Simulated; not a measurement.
# The cost of calculations on MnSi17N24

The system is a supercell of composition MnSi17N24. A run at the HSE06 level (42 atoms, 1×1×1 shifted k mesh) finished in 2.0 min, on 7 threads of an Arm Neoverse V2. Every run below took under five minutes.

Cell: 42 atoms, edges of 7.625, 7.625 and 8.731 Å, angles of 90°, 90° and 120°, 10.47 Å³ per atom. Single points with forces, populations and analysis of states, computed with an electronic-structure code. Settings: a 1×1×1 shifted k mesh; spin-polarised; symmetry off. Hardware for each run: 7 threads of an Arm Neoverse V2.
- r²SCAN (plane waves to 500 eV with PAW): 29 s; gap 0.70 eV, largest force 0.445 eV/Å, net moment 3.00 μB
- HSE06 (plane waves to 420 eV with PAW): 2.0 min; gap 2.06 eV, largest force 0.320 eV/Å, net moment 3.00 μB

No cost ratio is given, since the runs differ in settings.

The HSE06 run was launched with `dft run in.yaml --threads 7 --pin off --max-ram 13300MiB --runs-dir r --events-out ev --progress --plain`.

Times are wall-clock times, each measured once on a shared host, where other jobs can slow it. The program was a development build of December 2026, and later builds may differ in speed. With spin, its times can include a search for a lower state. Gaps lie between the cell's highest filled and lowest empty level on the k mesh. The 1×1×1 mesh is coarse, and a denser one would cost more. Results belong to these settings; their convergence is not shown here.
